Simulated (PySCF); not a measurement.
C11H18N2O at 3 levels of theory: results, times and hardware

C11H18N2O (SMILES CC(C)Cc1ncc(C(C)C)[nH]c1=O) has 32 atoms, and is taken here as neutral and with spin multiplicity 1. An NMR calculation at the B3LYP/pcSseg-1 level (328 basis functions) finished in 2.8 min in PySCF, on 1 thread of an Intel Xeon at 2.3 GHz. Every run below took under five minutes.

Neighbour distances include: C–O 1.22 Å, C–N 1.29 to 1.39 Å, C–C 1.36 to 1.54 Å, N–H 1.01 Å. NMR calculations, run with PySCF 2.14.0 (with in-house routines). Settings: pcSseg-1 (328 functions); density fitting. Hardware for each run: 1 thread of an Intel Xeon at 2.3 GHz.

Method  Mean C shielding (ppm)  Mean H shielding (ppm)  HOMO–LUMO gap (eV)  Wall time
PBE     109.6                   29.53                   3.10                3.8 min
B3LYP   107.8                   29.72                   4.62                2.8 min
PBE0    114.0                   29.61                   4.99                2.8 min

On like hardware and at like settings, PBE0 took about 0.74 times as long as PBE. A ratio under one can come from fewer iterations or a quieter host.

Each time is the wall time of a single run on a shared host, where other jobs can slow it. The results hold for the settings shown, and need not be converged.
